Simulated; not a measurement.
The cost of calculations on Zn8H26S8

Zn8H26S8 has 42 atoms, and is taken here as neutral and with spin multiplicity 1. A run at the RPA@PBE/def2-SVP level (522 basis functions) needed 11 s, on one NVIDIA H100 GPU and 2 threads of an AMD EPYC 7R13 (Zen 3), building on an earlier run. Every run below took under a minute.

Neighbour distances: Zn–Zn 2.66 to 2.81 Å, Zn–S 2.39 to 2.72 Å, Zn–H 1.55 to 1.73 Å, S–H 1.36 to 1.51 Å. No bond of normal length joins its 7 pieces, which come within 0.78 Å. Single points, computed with an electronic-structure code. Settings: no search from other starts. Each run used one NVIDIA H100 GPU and 2 threads of an AMD EPYC 7R13 (Zen 3).

Method      Basis                     Energy (hartree)  Correlation energy (hartree)  HOMO–LUMO gap (eV)  Dipole (D)  Wall time  Notes
LDA         def2-SVP (522 functions)  −17398.96630      –                             3.69                –           6.0 s      density fitting; started from an earlier run
PBE-D4      def2-SVP (522 functions)  −17429.79156      –                             3.85                9.13        6.5 s      density fitting; started from an earlier run; also forces
B97M-V      def2-SVP (522 functions)  −17429.76951      –                             4.34                –           14 s       density fitting; started from an earlier run
r²SCAN-D4   def2-SVP (522 functions)  −17433.09434      –                             4.33                9.53        11 s       density fitting; started from an earlier run; also forces
HF          STO-3G (242 functions)    −17217.49893      –                             5.23                –           17 s
PBE0-D4     def2-SVP (522 functions)  −17430.31023      –                             5.83                –           5.5 s      density fitting
r²SCAN0-D4  def2-SVP (522 functions)  −17432.79805      –                             6.15                –           11 s       density fitting; started from an earlier run
MP2         def2-SVP (522 functions)  −17418.59484      −3.77779                      –                   –           9.0 s      112 frozen orbitals; started from an earlier run
RPA@PBE     def2-SVP (522 functions)  −17420.04439      −5.51269                      –                   –           11 s       112 frozen orbitals; started from an earlier run

No ratio to PBE-D4/def2-SVP is drawn for the higher levels, because of different settings or a start from an earlier run.

The RPA@PBE/def2-SVP run was launched with:
    dft run in.yaml --threads 2 --pin off --events-out ev --progress --plain --max-ram 32768MiB --backend cuda --devices 0, --max-vram 18GiB

Each time is the wall time of a single run on a host shared with other jobs, which makes it rough. Other jobs may have used the GPU too. The times of the program are those of a development build of December 2026. The results hold for the settings shown, and need not be converged.
